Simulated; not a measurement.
# Rb3H3 at 10 levels of theory: results, times and hardware

Rb3H3 has 6 atoms, and is taken here as neutral and with spin multiplicity 5, which need not be its ground state. A run at the CCSD(T)/def2-TZVPP level (162 basis functions) finished in 5.7 min, on 4 threads of an Arm Neoverse V1, building on an earlier run. Every run below took under ten minutes.

Neighbour distances: Rb–Rb 4.58 to 4.59 Å, Rb–H 2.58 Å. No bond of normal length joins Rb3H2 and H, which come within 5.46 Å. Single points, run with an electronic-structure code. Settings: unrestricted; core potential; started from an earlier run. Each run used 4 threads of an Arm Neoverse V1.

| Method | Basis | Energy (hartree) | Correlation energy (hartree) | Wall time | Notes |
| --- | --- | --- | --- | --- | --- |
| PBE-D4 | def2-TZVP (117 functions) | −73.84247 | – | 2.9 s | no search from other starts |
| revPBE-D4 | def2-TZVP (117 functions) | −73.94095 | – | 2.9 s | no search from other starts |
| B97M-V | def2-TZVP (117 functions) | −73.91010 | – | 16 s | no search from other starts |
| r²SCAN-D4 | def2-TZVP (117 functions) | −73.88443 | – | 5.5 s | no search from other starts |
| HF | def2-TZVP (117 functions) | −72.93356 | – | 1.3 s | no search from other starts |
| PBE0-D4 | def2-TZVP (117 functions) | −73.83280 | – | 7.0 s |  |
| PBE-QIDH | def2-TZVP (117 functions) | −73.60702 | – | 4.4 s | no frozen orbitals; no search from other starts |
| MP2 | def2-TZVP (117 functions) | −73.15809 | −0.22452 | 1.0 s | no frozen orbitals; no search from other starts |
| RPA@PBE | def2-TZVP (117 functions) | −73.38754 | −0.48966 | 3.7 s | no frozen orbitals; no search from other starts |
| CCSD(T) | def2-TZVPP (162 functions) | −73.29680 | −0.36230 | 5.7 min | no frozen orbitals; no search from other starts |

No ratio to PBE-D4/def2-TZVP is drawn for the higher levels, because of different settings or a start from an earlier run.

The CCSD(T)/def2-TZVPP run was launched with `dft run in.yaml --threads 4 --pin off --events-out ev --progress --plain --max-ram 3916MiB`.

Times are wall-clock times, each measured once on a shared host, where other jobs can slow it. The times of the program are those of a development build of December 2026. Unless noted, its times include a search for a lower state from other starts. The results hold for the settings shown, and need not be converged.
